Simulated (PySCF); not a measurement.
# Timings for C3H11O4Sm: ωB97X and B3LYP

C3H11O4Sm has 19 atoms, and is taken here as neutral and with spin multiplicity 1. A run at the B3LYP level (186 basis functions) took 18 s in PySCF, on 4 threads of an Intel Xeon Platinum 8488C (Sapphire Rapids), building on an earlier run. Every run below took under a minute.

Neighbour distances: Sm–O 2.11 to 2.51 Å, C–O 1.37 to 1.38 Å, O–H 0.96 Å, C–H 1.11 Å. Single points with forces, run with PySCF 2.14.0. Settings: Sm lcecp-1-SVP with ECP51, O def2-SVP, C def2-SVP, H def2-SVP (186 functions); density fitting; 5 f electrons in the core, outside the multiplicity; started from an earlier run. Each run used 4 threads of an Intel Xeon Platinum 8488C (Sapphire Rapids).
- B3LYP: 18 s; energy −456.42845 hartree, HOMO–LUMO gap 5.13 eV, dipole 5.29 D
- ωB97X: 22 s; energy −456.30464 hartree, HOMO–LUMO gap 9.98 eV, dipole 5.34 D

No cost ratio is given, because of a start from an earlier run.

The B3LYP run was launched with `OMP_NUM_THREADS=4 python run.py`.

Times are wall-clock times, each measured once on a shared host, where other jobs can slow it. The results hold for the settings shown, and need not be converged.
